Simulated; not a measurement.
# How long does MP2 take for C12H16Hf6O32?

C12H16Hf6O32 has 66 atoms, and is taken here as neutral and with spin multiplicity 1. A run at the MP2/def2-SVP level (888 basis functions) needed 14 s, on one NVIDIA H100 GPU and 11 threads of an AMD EPYC 7R13 (Zen 3), building on an earlier run. Every run below took under a minute.

Neighbour distances include: Hf–Hf 3.54 Å, Hf–O 2.07 to 2.27 Å, C–O 1.26 Å, O–H 0.97 Å. Single points, computed with an electronic-structure code. Settings: no search from other starts; core potential; started from an earlier run. Each one ran with one NVIDIA H100 GPU and 11 threads of an AMD EPYC 7R13 (Zen 3).
- PBE-D4 (def2-TZVP, 1700 functions; density fitting): 13 s; energy −3162.87915 hartree, HOMO–LUMO gap 4.04 eV
- r²SCAN-D4 (def2-TZVP, 1700 functions; density fitting; also forces): 18 s; energy −3164.58134 hartree, HOMO–LUMO gap 4.62 eV
- PBE0-D4 (def2-TZVP, 1700 functions; density fitting): 17 s; energy −3162.61674 hartree, HOMO–LUMO gap 6.58 eV
- r²SCANh-D4 (def2-TZVP, 1700 functions; density fitting; also forces): 23 s; energy −3164.27547 hartree, HOMO–LUMO gap 5.55 eV
- MP2 (def2-SVP, 888 functions; 44 frozen orbitals): 14 s; energy −3153.15559 hartree, correlation energy −8.83216 hartree

No ratio to PBE-D4/def2-TZVP is drawn for the higher levels, because of different settings or a start from an earlier run.

The MP2/def2-SVP run was launched with `dft run in.yaml --threads 11 --pin off --events-out ev --progress --plain --max-ram 174080MiB --backend cuda --devices 0, --max-vram 75GiB`.

Times are wall-clock times, each measured once on a shared host, where other jobs can slow it. The program was a development build of December 2026, and later builds may differ in speed. The results hold for the settings shown, and need not be converged.
